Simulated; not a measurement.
BaMg2N2: results and run times by method

The system is a crystal of composition BaMg2N2. A run at the HSE06 level (5 atoms, 6×6×2 k mesh) took 43 s, on 4 threads of an Arm Neoverse V1. Every run below took under a minute.

Cell: 5 atoms, space group P-3m1, edges of 3.679, 3.679 and 6.701 Å, angles of 90°, 90° and 120°, 15.71 Å³ per atom. Single points with forces, stress and bands on a path, computed with an electronic-structure code. Settings: no spin polarisation. Each run used 4 threads of an Arm Neoverse V1.

Method  Basis        k mesh   Gap (eV)  Pressure (GPa)  Largest force (eV/Å)  Wall time  Notes
PBE     PAW, 420 eV  12×12×4  1.03      1.9             0.132                 3.6 s
r²SCAN  PAW, 500 eV  12×12×4  1.35      0.0             0.003                 7.3 s      also fields on a grid
HF      PAW, 420 eV  6×6×2    8.37      1.9             0.306                 50 s
HSE06   PAW, 420 eV  6×6×2    1.94      −0.7            0.091                 43 s
PBE0    PAW, 420 eV  6×6×2    2.64      −0.6            0.093                 43 s

On like hardware and at like settings, PBE0 took about 0.86 times as long as HF. A ratio under one can come from fewer iterations or a quieter host.

Starting cell: 5 atoms, space group P-3m1, edges of 3.712, 3.712 and 6.723 Å, angles of 90°, 90° and 120°, 16.05 Å³ per atom. Relaxations of cell and atoms, run with an electronic-structure code. Settings: a 12×12×4 k mesh; no spin polarisation. Each run used 4 threads of an Arm Neoverse V1.

Method  Basis        Relaxed volume (Å³/atom)  Gap (eV)  Wall time
PBEsol  PAW, 420 eV  15.52                     1.01      16 s
r²SCAN  PAW, 500 eV  15.71                     1.35      27 s

No cost ratio is given, since the runs differ in settings.

The HSE06 run was launched with:
    dft run input.yaml --threads 4 --pin off --max-ram 5529MiB --backend cpu --events-out ev --progress --plain --runs-dir out

Times are wall-clock times, each measured once on a shared host, where other jobs can slow it. The program was a development build of December 2026, and later builds may differ in speed. Gaps are read on the k mesh, which can miss the band edges. Results belong to these settings; their convergence is not shown here.
